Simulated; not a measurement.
# The cost of calculations on ZnAlSiH2

ZnAlSiH2 (SMILES [AlH]1[SiH][Zn]1) has 5 atoms, and is taken here as neutral and with spin multiplicity 2. A run at the r²SCAN-D4/def2-SVP level (77 basis functions) finished in 8.1 s, on 1 thread of an AMD EPYC 7R43 (Zen 3). Every run below took under a minute.

Neighbour distances include: Zn–Si 2.79 Å, Zn–Al 2.62 Å, Al–Si 2.39 Å, Si–H 1.52 Å. Single points, computed with an electronic-structure code. Settings: unrestricted. Hardware for each run: 1 thread of an AMD EPYC 7R43 (Zen 3).
- r²SCAN-D4 (def2-SVP, 77 functions; no search from other starts): 8.1 s; energy −2311.92379 hartree
- HF (STO-3G, 38 functions): 38 s; energy −2283.10294 hartree

No cost ratio is given, since the runs differ in settings. ⟨S²⟩ of the unrestricted determinant reaches 2.97, against 0.75 for a pure spin state.

The r²SCAN-D4/def2-SVP run was launched with `dft run input.yaml --threads 1 --pin off --max-ram 2610MiB --events-out events.jsonl --progress --plain --runs-dir runs`.

Times are wall-clock times, each measured once on a shared host, where other jobs can slow it. The program was a development build of December 2026, and later builds may differ in speed. Unless noted, its times include a search for a lower state from other starts. Results belong to these settings; their convergence is not shown here.
